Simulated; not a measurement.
# What PBEsol and HSE06 cost for Mg31O33

The system is a supercell of composition Mg31O33 with a charge of +3 per cell. A run at the HSE06 level (64 atoms, 1×1×1 shifted k mesh) finished in 4.0 min, on one NVIDIA GB300 GPU and 8 threads of an Arm Neoverse V2. Every run below took under five minutes.

Cell: 64 atoms, edges of 8.429 Å, angles of 90°, 9.36 Å³ per atom. Single point with forces, populations and analysis of states, run with an electronic-structure code. Settings: plane waves to 420 eV with PAW; a 1×1×1 shifted k mesh; spin-polarised; symmetry off. HSE06 took 4.0 min on one NVIDIA GB300 GPU and 8 threads of an Arm Neoverse V2. Result: gap 0.40 eV, largest force 0.289 eV/Å, net moment 1.00 μB.

At one k point in this cell, the results of HSE06 may be off.

Starting cell: 64 atoms, edges of 8.429 Å, angles of 90°, 9.36 Å³ per atom. Its atoms' positions may differ from those above. Relaxation of the atoms, run with an electronic-structure code. Further output: populations. Settings: plane waves to 420 eV with PAW; a 1×1×1 shifted k mesh; spin-polarised; symmetry off. PBEsol took 7.0 s on one NVIDIA GB300 GPU and 8 threads of an Arm Neoverse V2. Result: no gap, net moment 1.00 μB.

The HSE06 run was launched with `dft run in.yaml --threads 8 --pin off --max-ram 118750MiB --runs-dir r --events-out ev --progress --plain --backend cuda --devices 0,`.

Times are wall-clock times, each measured once on a host shared with other jobs, which makes it rough. Other jobs may have used the GPU too. The program was a development build of December 2026, and later builds may differ in speed. With spin, its times can include a search for a lower state. Gaps lie between the cell's highest filled and lowest empty level on the k mesh. The 1×1×1 mesh is coarse, and a denser one would cost more. Some runs may not have reached the lowest state. The results hold for the settings shown, and need not be converged.
